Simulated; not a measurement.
# What PBE and r²SCAN cost for K3WRu

The system is a crystal of composition K3WRu. A run at the r²SCAN level (5 atoms, 12×12×4 k mesh) took 39 s, on 1 thread of an Intel Xeon 6975P-C (Granite Rapids).

Cell: 5 atoms, space group P3m1, edges of 4.124, 4.124 and 14.359 Å, angles of 90°, 90° and 120°, 42.29 Å³ per atom. Single points with forces and stress, computed with an electronic-structure code. Settings: a 12×12×4 k mesh; no spin polarisation. Each one ran with 1 thread of an Intel Xeon 6975P-C (Granite Rapids).

| Method | Basis | Gap (eV) | Pressure (GPa) | Largest force (eV/Å) | Wall time | Notes |
| --- | --- | --- | --- | --- | --- | --- |
| PBE | PAW, 420 eV | none | 0.0 | 0.007 | 1.8 min | also bands on a path, DOS, Bader charges, populations and fields on a grid |
| r²SCAN | PAW, 500 eV | none | −0.7 | 0.189 | 39 s |  |

No cost ratio is given, since the runs differ in settings.

The r²SCAN run was launched with `dft run input.yaml --threads 1 --pin off --max-ram 2560MiB --backend cpu --events-out ev --progress --plain --runs-dir out`.

Each time is the wall time of a single run on a shared host, where other jobs can slow it. The times of the program are those of a development build of December 2026. Results belong to these settings; their convergence is not shown here.
